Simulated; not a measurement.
# The cost of calculations on C3H6NO

C3H6NO has 11 atoms, and is taken here with a charge of +1 and with spin multiplicity 1. A run at the CCSD(T)/pcseg-1 level (100 basis functions) needed 26 s, on 1 thread of an Intel Xeon at 2.5 GHz (Skylake/Cascade Lake).

Neighbour distances include: C–O 1.17 Å, C–N 1.26 to 1.55 Å, C–C 1.46 Å, N–H 1.02 Å. Single points, run with an electronic-structure code. Settings: pcseg-1 (100 functions). Each run used 1 thread of an Intel Xeon at 2.5 GHz (Skylake/Cascade Lake).

| Method | Energy (hartree) | Correlation energy (hartree) | Wall time | Notes |
| --- | --- | --- | --- | --- |
| PBE | −247.27720 | – | 4.5 s |  |
| SVWN5 | −245.49785 | – | 1.6 s |  |
| B97M-V | −247.52216 | – | 16 s |  |
| r²SCAN-D3(BJ)-ATM | −247.42703 | – | 6.9 s |  |
| HF | −246.08801 | – | 1.3 s |  |
| B3LYP | −247.57767 | – | 4.5 s |  |
| HSE06-D4 | −247.27561 | – | 6.0 s |  |
| PBE0-D4 | −247.28890 | – | 4.5 s |  |
| B2PLYP | −247.31919 | – | 9.6 s | 5 frozen orbitals |
| MP2 | −246.82589 | −0.73788 | 3.9 s | 5 frozen orbitals |
| RPA@PBE | −247.20850 | −1.16538 | 9.0 s | 5 frozen orbitals |
| CCSD(T) | −246.88994 | −0.80193 | 26 s | 5 frozen orbitals |

On like hardware and at like settings, r²SCAN-D3(BJ)-ATM took about 1.5 times as long as PBE, PBE0-D4 about as long and B2PLYP about 2.1 times. No ratio to PBE is drawn for MP2, RPA@PBE or CCSD(T), because of different settings or searches for a lower state. MP2 gives 92 % of the correlation energy of CCSD(T).

The CCSD(T) run was launched with `dft run in.yaml --threads 1 --pin off --max-ram 2610MiB --events-out events.jsonl --progress --plain --runs-dir runs`.

Times are wall-clock times, each measured once on a host shared with other jobs, which makes it rough. The program was a development build of December 2026, and later builds may differ in speed. Unless noted, its times include a search for a lower state from other starts. The results hold for the settings shown, and need not be converged.
